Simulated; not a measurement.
# What PBE0 and CCSD(T) cost for AlGeSiH3

AlGeSiH3 has 6 atoms, and is taken here as neutral and with spin multiplicity 1. A run at the CCSD(T)/def2-TZVP level (140 basis functions) finished in 59 s, on 1 thread of an AMD EPYC (Zen 3). Every run below took under a minute.

Neighbour distances include: Ge–Si 2.37 Å, Al–Ge 2.88 Å, Al–Si 2.28 Å, Ge–H 1.81 Å. Single points, computed with an electronic-structure code. Each run used 1 thread of an AMD EPYC (Zen 3).
- PBE0 (def2-TZVPD, 167 functions; also forces): 24 s; energy −2610.19647 hartree, HOMO–LUMO gap 3.82 eV, dipole 0.69 D
- CCSD(T) (def2-TZVP, 140 functions; 19 frozen orbitals): 59 s; energy −2608.39281 hartree, correlation energy −0.48004 hartree

No cost ratio is given, since the runs differ in settings.

The CCSD(T)/def2-TZVP run was launched with `dft run input.yaml --threads 1 --pin off --max-ram 2610MiB --events-out events.jsonl --progress --plain --runs-dir runs`.

Each time is the wall time of a single run on a shared host, where other jobs can slow it. The times of the program are those of a development build of December 2026. Unless noted, its times include a search for a lower state from other starts. The results hold for the settings shown, and need not be converged.
